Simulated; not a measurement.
# The cost of calculations on PtNiSi2

The system is a crystal of composition PtNiSi2. A run at the r²SCAN level (4 atoms, 14×14×10 k mesh) finished in 61 s, on 4 threads of an Intel Xeon Platinum 8259CL (Cascade Lake). Every run below took under five minutes.

Cell: 4 atoms, space group P4mm, edges of 3.308, 3.308 and 4.885 Å, angles of 90°, 13.37 Å³ per atom. Single points with forces, stress, bands on a path, DOS, Bader charges and populations, run with an electronic-structure code. Settings: a 14×14×10 k mesh; no spin polarisation. Hardware for each run: 4 threads of an Intel Xeon Platinum 8259CL (Cascade Lake).

| Method | Basis | Gap (eV) | Pressure (GPa) | Largest force (eV/Å) | Wall time | Notes |
| --- | --- | --- | --- | --- | --- | --- |
| PBE | PAW, 420 eV | none | 0.0 | 0.002 | 34 s |  |
| r²SCAN | PAW, 500 eV | none | −4.7 | 0.083 | 61 s | also fields on a grid |

No cost ratio is given, since the runs differ in settings.

The r²SCAN run was launched with `dft run input.yaml --threads 4 --pin off --max-ram 8192MiB --backend cpu --events-out ev --progress --plain --runs-dir out`.

Each time is the wall time of a single run on a shared host, where other jobs can slow it. The times of the program are those of a development build of December 2026. The results hold for the settings shown, and need not be converged.
